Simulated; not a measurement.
# The cost of calculations on C2H8FNSi

C2H8FNSi (SMILES FCNC[SiH3]) has 13 atoms, and is taken here as neutral and with spin multiplicity 1. A run at the CCSD(T)/def2-TZVPP level (278 basis functions) took 3.5 min, on 4 threads of an Arm Neoverse V2. Every run below took under five minutes.

Neighbour distances include: Si–C 1.88 Å, C–F 1.41 Å, C–N 1.40 to 1.45 Å, Si–H 1.49 Å. Single points, computed with an electronic-structure code. Each run used 4 threads of an Arm Neoverse V2.

| Method | Basis | Energy (hartree) | Correlation energy (hartree) | HOMO–LUMO gap (eV) | Dipole (D) | Wall time | Notes |
| --- | --- | --- | --- | --- | --- | --- | --- |
| PBE-D4 | def2-TZVPP (278 functions) | −524.78595 | – | 5.65 | 0.82 | 2.4 s | also forces |
| r²SCAN-D4 | def2-TZVPP (278 functions) | −525.05644 | – | 6.43 | 0.87 | 4.5 s | also forces |
| B3LYP-D4 | def2-TZVPP (278 functions) | −525.24961 | – | 7.42 | 0.92 | 4.2 s | also forces |
| PBE0-D4 | def2-TZVPP (278 functions) | −524.83176 | – | 7.89 | – | 2.8 s |  |
| ωB97X-V | def2-TZVPP (278 functions) | −525.08850 | – | 12.24 | – | 7.5 s |  |
| B2PLYP | def2-TZVPP (278 functions) | −524.90933 | – | – | – | 5.0 s | 9 frozen orbitals |
| MP2 | def2-QZVPP (538 functions) | −524.33360 | −1.00626 | – | – | 24 s | 9 frozen orbitals |
| CCSD(T) | def2-TZVPP (278 functions) | −524.32662 | −1.01920 | – | – | 3.5 min | 9 frozen orbitals |

On like hardware and at like settings, r²SCAN-D4/def2-TZVPP took about 1.9 times as long as PBE-D4/def2-TZVPP, and B3LYP-D4/def2-TZVPP about 1.8 times. No ratio to PBE-D4/def2-TZVPP is drawn for the other higher levels, since the runs differ in settings.

The CCSD(T)/def2-TZVPP run was launched with `dft run in.yaml --threads 4 --pin off --events-out ev --progress --plain --max-ram 10444MiB`.

Each time is the wall time of a single run on a host shared with other jobs, which makes it rough. The times of the program are those of a development build of December 2026. Unless noted, its times include a search for a lower state from other starts. The results hold for the settings shown, and need not be converged.
